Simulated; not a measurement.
Timings for SrMg: PBE, r²SCAN and more

The system is a crystal of composition SrMg. A relaxation of cell and atoms at the r²SCAN level (4 atoms, 8×12×8 k mesh) needed 8.7 min, on 1 thread of an Arm Neoverse V2.

Starting cell: 4 atoms, space group Pmma, edges of 5.981, 4.009 and 6.117 Å, angles of 90°, 36.67 Å³ per atom. Relaxations of cell and atoms, run with an electronic-structure code. Settings: no spin polarisation.

Method  Basis        k mesh  Relaxed volume (Å³/atom)  Gap (eV)  Wall time  Hardware
LDA     PAW, 420 eV  6×8×6   33.49                     none      60 s       2 threads, Intel Xeon Platinum 8259CL (Cascade Lake)
PBE     PAW, 420 eV  8×12×8  36.67                     none      4.5 min    1 thread, Arm Neoverse V1
r²SCAN  PAW, 500 eV  8×12×8  36.98                     none      8.7 min    1 thread, Arm Neoverse V2

No ratio to PBE is drawn for r²SCAN, since the runs differ in hardware and settings.

The r²SCAN run was launched with:
    dft run input.yaml --threads 1 --pin off --max-ram 3072MiB --backend cpu --events-out ev --progress --plain --runs-dir out

Times are wall-clock times, each measured once on a shared host, where other jobs can slow it. The program was a development build of December 2026, and later builds may differ in speed. The results hold for the settings shown, and need not be converged.
